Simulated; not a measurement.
# Timings for InGeSiH4: HF and r²SCAN

InGeSiH4 has 7 atoms, and is taken here with a charge of +1 and with spin multiplicity 1. A run at the r²SCAN-D4/def2-SVP level (96 basis functions) needed 2.0 s, on 2 threads of an Intel Xeon Platinum 8488C (Sapphire Rapids). Every run below took under ten seconds.

Neighbour distances: Ge–Si 2.67 Å, Ge–H 1.62 to 1.74 Å, Si–H 1.50 to 1.51 Å. No bond of normal length joins GeSiH4 and In, which come within 2.73 Å. Single points, computed with an electronic-structure code. Each run used 2 threads of an Intel Xeon Platinum 8488C (Sapphire Rapids).
- r²SCAN-D4 (def2-SVP, 96 functions; no search from other starts; core potential): 2.0 s; energy −2558.39404 hartree, HOMO–LUMO gap 1.86 eV
- HF (STO-3G, 58 functions): 0.61 s; energy −8022.27370 hartree

No ratio is drawn from the two times, since the runs differ in settings.

The r²SCAN-D4/def2-SVP run was launched with `dft run input.yaml --threads 2 --pin off --max-ram 4350MiB --events-out events.jsonl --progress --plain --runs-dir runs`.

Each time is the wall time of a single run on a host shared with other jobs, which makes it rough. The program was a development build of December 2026, and later builds may differ in speed. Unless noted, its times include a search for a lower state from other starts. Results belong to these settings; their convergence is not shown here.
